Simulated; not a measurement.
# The cost of calculations on C2H7O2V

C2H7O2V has 12 atoms, and is taken here as neutral and with spin multiplicity 3, which need not be its ground state. A run at the CCSD(T)/def2-SVP level (122 basis functions) needed 2.2 min, on 2 threads of an Intel Xeon Platinum 8488C (Sapphire Rapids). Every run below took under five minutes.

Neighbour distances include: V–O 1.74 to 1.75 Å, V–C 2.05 Å, C–O 1.38 Å, O–H 0.96 Å. Single points, run with an electronic-structure code. Settings: unrestricted. Each one ran with 2 threads of an Intel Xeon Platinum 8488C (Sapphire Rapids).

| Method | Basis | Energy (hartree) | Correlation energy (hartree) | Wall time | Notes |
| --- | --- | --- | --- | --- | --- |
| MP2 | def2-TZVPP (286 functions) | −1173.84723 | −1.27358 | 1.7 min | 9 frozen orbitals |
| CCSD(T) | def2-SVP (122 functions) | −1173.19274 | −1.02507 | 2.2 min | 9 frozen orbitals |

No cost ratio is given, since the runs differ in settings.

The CCSD(T)/def2-SVP run was launched with `dft run input.yaml --threads 2 --pin off --max-ram 5220MiB --events-out events.jsonl --progress --plain --runs-dir runs`.

Each time is the wall time of a single run on a host shared with other jobs, which makes it rough. The program was a development build of December 2026, and later builds may differ in speed. Unless noted, its times include a search for a lower state from other starts. Results belong to these settings; their convergence is not shown here.
